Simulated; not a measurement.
# What HF and r²SCAN cost for C3H3GaLi

C3H3GaLi has 8 atoms, and is taken here with a charge of −1 and with spin multiplicity 1. A run at the r²SCAN-D4/def2-SVPD level (134 basis functions) finished in 4.8 s, on 2 threads of an Arm Neoverse V1. Every run below took under ten seconds.

Neighbour distances include: Ga–C 2.30 to 2.36 Å, C–C 1.28 to 1.33 Å, Li–C 2.18 to 2.46 Å, C–H 1.10 Å. No bond of normal length joins C3H2GaLi and H, which come within 2.20 Å. Single points, run with an electronic-structure code. Each run used 2 threads of an Arm Neoverse V1.
- r²SCAN-D4 (def2-SVPD, 134 functions; no search from other starts): 4.8 s; energy −2047.87596 hartree
- HF (STO-3G, 41 functions): 0.72 s; energy −2021.74595 hartree

No ratio is drawn from the two times, since the runs differ in settings.

The r²SCAN-D4/def2-SVPD run was launched with `dft run input.yaml --threads 2 --pin off --max-ram 4350MiB --events-out events.jsonl --progress --plain --runs-dir runs`.

Each time is the wall time of a single run on a shared host, where other jobs can slow it. The program was a development build of December 2026, and later builds may differ in speed. Unless noted, its times include a search for a lower state from other starts. The results hold for the settings shown, and need not be converged.
